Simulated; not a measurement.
# Timings for AlBiO4: PBE and r²SCAN

The system is a crystal of composition AlBiO4. A run at the r²SCAN level (6 atoms, 8×8×12 k mesh) took 38 s, on 1 thread of an Intel Xeon Platinum 8375C (Ice Lake). Every run below took under five minutes.

Cell: 6 atoms, space group Cmmm, edges of 4.667, 4.667 and 3.196 Å, angles of 90°, 90° and 90.9°, 11.60 Å³ per atom. Single points with forces and stress, run with an electronic-structure code. Settings: an 8×8×12 k mesh; no spin polarisation. Each run used 1 thread of an Intel Xeon Platinum 8375C (Ice Lake).

| Method | Basis | Gap (eV) | Pressure (GPa) | Largest force (eV/Å) | Wall time | Notes |
| --- | --- | --- | --- | --- | --- | --- |
| PBE | PAW, 420 eV | 0.06 | 0.0 | 0.001 | 2.0 min | also bands on a path, DOS, Bader charges, populations and fields on a grid |
| r²SCAN | PAW, 500 eV | 0.04 | −7.0 | 0.263 | 38 s |  |

No cost ratio is given, since the runs differ in settings.

The r²SCAN run was launched with `dft run input.yaml --threads 1 --pin off --max-ram 2560MiB --backend cpu --events-out ev --progress --plain --runs-dir out`.

Each time is the wall time of a single run on a shared host, where other jobs can slow it. The times of the program are those of a development build of December 2026. Gaps are read on the k mesh, which can miss the band edges. The results hold for the settings shown, and need not be converged.
